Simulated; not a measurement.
# Timings for C3H4F4: BLYP, CCSD(T) and more

C3H4F4 (SMILES FCCC(F)(F)F) has 11 atoms, and is taken here as neutral and with spin multiplicity 1. A run at the CCSD(T)/def2-TZVPP level (273 basis functions) finished in 4.8 min, on 4 threads of an Intel Xeon Platinum 8375C (Ice Lake). Every run below took under five minutes.

Neighbour distances: C–F 1.34 to 1.38 Å, C–C 1.50 to 1.51 Å, C–H 1.09 Å. Single points, computed with an electronic-structure code. Hardware for each run: 4 threads of an Intel Xeon Platinum 8375C (Ice Lake).

| Method | Basis | Energy (hartree) | Correlation energy (hartree) | HOMO–LUMO gap (eV) | Dipole (D) | Wall time | Notes |
| --- | --- | --- | --- | --- | --- | --- | --- |
| BLYP-D4 | def2-TZVPP (273 functions) | −516.26390 | – | 8.66 | – | 1.9 s |  |
| revPBE-D4 | def2-TZVPP (273 functions) | −516.18469 | – | 8.76 | – | 4.0 s |  |
| B97M-V | def2-TZVPP (273 functions) | −516.19519 | – | 9.49 | – | 8.5 s |  |
| r²SCAN-D4 | def2-TZVPP (273 functions) | −516.10879 | – | 9.79 | 0.44 | 3.4 s | also forces |
| HSE06-D4 | def2-TZVPP (273 functions) | −515.80303 | – | 10.57 | – | 3.2 s |  |
| PBE0-D4 | def2-TZVPP (273 functions) | −515.82586 | – | 11.35 | – | 3.1 s |  |
| r²SCAN0-D4 | def2-TZVPP (273 functions) | −516.04422 | – | 12.17 | – | 3.8 s |  |
| B2PLYP | def2-TZVPP (273 functions) | −516.02066 | – | – | – | 5.5 s | 7 frozen orbitals |
| MP2 | 6-31++G** (150 functions) | −514.83755 | −1.11083 | – | – | 4.7 s | 7 frozen orbitals; no search from other starts; also forces |
| RPA@PBE | def2-TZVPP (273 functions) | −516.12022 | −2.27767 | – | – | 6.0 s | 7 frozen orbitals |
| CCSD(T) | def2-TZVPP (273 functions) | −515.48873 | −1.56145 | – | – | 4.8 min | 7 frozen orbitals |

With matching settings and hardware, B2PLYP/def2-TZVPP took about 3.0 times as long as BLYP-D4/def2-TZVPP, RPA@PBE/def2-TZVPP about 3.2 times and CCSD(T)/def2-TZVPP about 150 times. No ratio to BLYP-D4/def2-TZVPP is drawn for r²SCAN-D4/def2-TZVPP or MP2/6-31++G**, since the runs differ in settings.

The CCSD(T)/def2-TZVPP run was launched with `dft run in.yaml --threads 4 --pin off --events-out ev --progress --plain --max-ram 11315MiB`.

Times are wall-clock times, each measured once on a host shared with other jobs, which makes it rough. The program was a development build of December 2026, and later builds may differ in speed. Unless noted, its times include a search for a lower state from other starts. The results hold for the settings shown, and need not be converged.
